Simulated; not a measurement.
# C4H5F2NO at 3 levels of theory: results, times and hardware

C4H5F2NO (SMILES O=CNCC=C(F)F) has 13 atoms, and is taken here as neutral and with spin multiplicity 1. A run at the CCSD(T)/def2-SVP level (137 basis functions) needed 38 s, on 4 threads of an Arm Neoverse V1. Every run below took under a minute.

Neighbour distances include: C–F 1.31 Å, C–O 1.21 Å, C–N 1.36 to 1.45 Å, C–C 1.33 to 1.50 Å. Single points, run with an electronic-structure code. Each one ran with 4 threads of an Arm Neoverse V1.
- MP2 (def2-TZVPP, 318 functions; 8 frozen orbitals): 8.7 s; energy −484.31691 hartree, correlation energy −1.56450 hartree
- CCSD(T) (def2-SVP, 137 functions; 8 frozen orbitals): 38 s; energy −483.49051 hartree, correlation energy −1.31540 hartree

No ratio is drawn from the two times, since the runs differ in settings.

Another geometry was used too. Neighbour distances include: C–F 1.33 Å, C–O 1.20 Å, C–N 1.35 to 1.45 Å, C–C 1.32 to 1.50 Å. Single point, computed with an electronic-structure code. Settings: def2-SVP (137 functions); no search from other starts. r²SCAN-D4 took 1.6 s on 4 threads of an Arm Neoverse V1. Result: energy −484.46976 hartree.

The CCSD(T)/def2-SVP run was launched with `dft run input.yaml --threads 4 --pin off --max-ram 7830MiB --events-out events.jsonl --progress --plain --runs-dir runs`.

Each time is the wall time of a single run on a host shared with other jobs, which makes it rough. The times of the program are those of a development build of December 2026. Unless noted, its times include a search for a lower state from other starts. Results belong to these settings; their convergence is not shown here.
